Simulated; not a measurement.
# Timings for C4H8GaN: HF and r²SCAN

C4H8GaN (SMILES C=CC#[N+][GaH2-][CH3]) has 14 atoms, and is taken here as neutral and with spin multiplicity 1. A run at the r²SCAN-D4/def2-SVP level (142 basis functions) needed 2.0 s, on 4 threads of an Arm Neoverse V1. Every run below took under ten seconds.

Neighbour distances include: Ga–N 1.97 Å, Ga–C 2.00 Å, C–N 1.15 Å, C–C 1.33 to 1.40 Å. Single points, computed with an electronic-structure code. Hardware for each run: 4 threads of an Arm Neoverse V1.

| Method | Basis | Energy (hartree) | Wall time | Notes |
| --- | --- | --- | --- | --- |
| r²SCAN-D4 | def2-SVP (142 functions) | −2136.24783 | 2.0 s | no search from other starts |
| HF | STO-3G (51 functions) | −2108.84372 | 0.22 s |  |

No ratio is drawn from the two times, since the runs differ in settings.

The r²SCAN-D4/def2-SVP run was launched with `dft run input.yaml --threads 4 --pin off --max-ram 7830MiB --events-out events.jsonl --progress --plain --runs-dir runs`.

Times are wall-clock times, each measured once on a host shared with other jobs, which makes it rough. The program was a development build of December 2026, and later builds may differ in speed. Unless noted, its times include a search for a lower state from other starts. The results hold for the settings shown, and need not be converged.
